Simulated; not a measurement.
# What PBE and full CI cost for GaAlH

GaAlH has 3 atoms, and is taken here as neutral and with spin multiplicity 2. A run at the full CI/6-31G level (44 basis functions) took 2.5 min, on 1 thread of an Intel Xeon Platinum 8259CL (Cascade Lake). Every run below took under five minutes.

Neighbour distances: Ga–Al 2.67 Å, Al–H 1.62 Å. The geometry need not be a minimum. Single points, computed with an electronic-structure code.

| Method | Basis | Energy (hartree) | Correlation energy (hartree) | Wall time | Hardware | Notes |
| --- | --- | --- | --- | --- | --- | --- |
| PBE | 6-31G (44 functions) | −2167.01164 | – | 1.9 s | 1 thread, Intel Xeon Platinum 8259CL (Cascade Lake) | unrestricted |
| revPBE | 6-31G (44 functions) | −2167.25422 | – | 2.0 s | 1 thread, Intel Xeon Platinum 8259CL (Cascade Lake) | unrestricted |
| r²SCAN | 6-31G (44 functions) | −2167.38878 | – | 4.4 s | 1 thread, Intel Xeon Platinum 8259CL (Cascade Lake) | unrestricted |
| HF | 6-31G (44 functions) | −2165.33722 | – | 1.6 s | 1 thread, Intel Xeon Platinum 8259CL (Cascade Lake) | unrestricted |
| B3LYP | 6-31G (44 functions) | −2167.52090 | – | 2.6 s | 1 thread, Intel Xeon Platinum 8259CL (Cascade Lake) | unrestricted |
| PBE0 | 6-31G (44 functions) | −2167.07887 | – | 2.5 s | 1 thread, Intel Xeon Platinum 8259CL (Cascade Lake) | unrestricted |
| ωB97M-V | 6-31G (44 functions) | −2167.32036 | – | 9.0 s | 1 thread, Intel Xeon Platinum 8259CL (Cascade Lake) | unrestricted |
| B2PLYP | 6-31G (44 functions) | −2166.90125 | – | 3.0 s | 1 thread, Intel Xeon Platinum 8259CL (Cascade Lake) | 19 frozen orbitals; unrestricted |
| MP2 | cc-pVDZ (50 functions) | −2165.78544 | −0.12596 | 3.5 s | 1 thread, Arm Neoverse V1 | no frozen orbitals; restricted open-shell |
| RPA@PBE | 6-31G (44 functions) | −2165.46584 | −0.14550 | 4.2 s | 1 thread, Intel Xeon Platinum 8259CL (Cascade Lake) | 19 frozen orbitals; unrestricted |
| MRCISD+Q(3,3) | cc-pVDZ (50 functions) | −2165.79370 | – | 3.9 s | 1 thread, AMD EPYC 7R13 (Zen 3) | frozen core; restricted open-shell |
| CCSD(T) | 6-31G (44 functions) | −2165.41981 | −0.08259 | 6.5 s | 1 thread, Intel Xeon Platinum 8259CL (Cascade Lake) | 19 frozen orbitals; unrestricted |
| CCSDT | 6-31G (44 functions) | −2165.42076 | −0.08354 | 6.0 s | 1 thread, Arm Neoverse V2 | 19 frozen orbitals; unrestricted |
| CCSDT(Q) | 6-31G (44 functions) | −2165.42088 | −0.08366 | 12 s | 1 thread, Intel Xeon Platinum 8259CL (Cascade Lake) | 19 frozen orbitals; unrestricted |
| CCSDTQ | cc-pVDZ (50 functions) | −2165.79295 | −0.13348 | 31 s | 1 × NVIDIA H100 + 2 threads, AMD EPYC 7R13 (Zen 3) | 19 frozen orbitals; restricted open-shell |
| full CI | 6-31G (44 functions) | −2165.42093 | – | 2.5 min | 1 thread, Intel Xeon Platinum 8259CL (Cascade Lake) | 19 frozen orbitals; restricted open-shell |

No ratio to PBE/6-31G is drawn for the higher levels, because of different hardware or settings or searches for a lower state. CCSDT(Q)/6-31G lies 1.07 millihartree below CCSD(T)/6-31G.

The full CI/6-31G run was launched with `dft run in.yaml --threads 1 --pin off --events-out ev --progress --plain --max-ram 2393MiB`.

Times are wall-clock times, each measured once on a host shared with other jobs, which makes it rough. Other jobs may have used the GPU too. The program was a development build of December 2026, and later builds may differ in speed. Unless noted, its times include a search for a lower state from other starts. Results belong to these settings; their convergence is not shown here.
